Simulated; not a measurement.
CHF2GaSi: results and run times by method

CHF2GaSi has 6 atoms, and is taken here with a charge of +1 and with spin multiplicity 2. A run at the r²SCAN-D4/def2-SVP level (97 basis functions) finished in 1.8 s, on 2 threads of an Intel Xeon 6975P-C (Granite Rapids). Every run below took under ten seconds.

Neighbour distances: Si–F 1.57 Å, Si–C 1.79 Å, C–H 1.10 Å. No bond of normal length joins CHF2Si and Ga, which come within 2.55 Å. Single points, computed with an electronic-structure code. Settings: unrestricted. Each run used 2 threads of an Intel Xeon 6975P-C (Granite Rapids).

Method     Basis                    Energy (hartree)  Wall time  Notes
r²SCAN-D4  def2-SVP (97 functions)  −2451.81588       1.8 s      no search from other starts
HF         STO-3G (43 functions)    −2420.39054       3.6 s

No ratio is drawn from the two times, since the runs differ in settings. ⟨S²⟩ of the unrestricted determinant reaches 1.98, against 0.75 for a pure spin state.

The r²SCAN-D4/def2-SVP run was launched with:
    dft run input.yaml --threads 2 --pin off --max-ram 4350MiB --events-out events.jsonl --progress --plain --runs-dir runs

Each time is the wall time of a single run on a shared host, where other jobs can slow it. The times of the program are those of a development build of December 2026. Unless noted, its times include a search for a lower state from other starts. Results belong to these settings; their convergence is not shown here.
